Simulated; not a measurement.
What HF and r²SCAN cost for CH5FOSn

CH5FOSn has 9 atoms, and is taken here as neutral and with spin multiplicity 1. A run at the r²SCAN-D4/def2-SVP level (93 basis functions) needed 6.3 s, on 2 threads of an Intel Xeon at 2.5 GHz (Skylake/Cascade Lake).

Neighbour distances include: Sn–F 2.25 Å, Sn–C 2.39 Å, C–O 1.49 Å, Sn–H 1.84 Å. Single points, run with an electronic-structure code. Each run used 2 threads of an Intel Xeon at 2.5 GHz (Skylake/Cascade Lake).

Method     Basis                    Energy (hartree)  Wall time  Notes
r²SCAN-D4  def2-SVP (93 functions)  −430.24264        6.3 s      no search from other starts; core potential
HF         STO-3G (47 functions)    −6175.36857       3.3 s

No cost ratio is given, since the runs differ in settings. A busy host probably lengthened the run of HF/STO-3G.

The r²SCAN-D4/def2-SVP run was launched with:
    dft run input.yaml --threads 2 --pin off --max-ram 4350MiB --events-out events.jsonl --progress --plain --runs-dir runs

Each time is the wall time of a single run on a host shared with other jobs, which makes it rough. The program was a development build of December 2026, and later builds may differ in speed. Unless noted, its times include a search for a lower state from other starts. The results hold for the settings shown, and need not be converged.
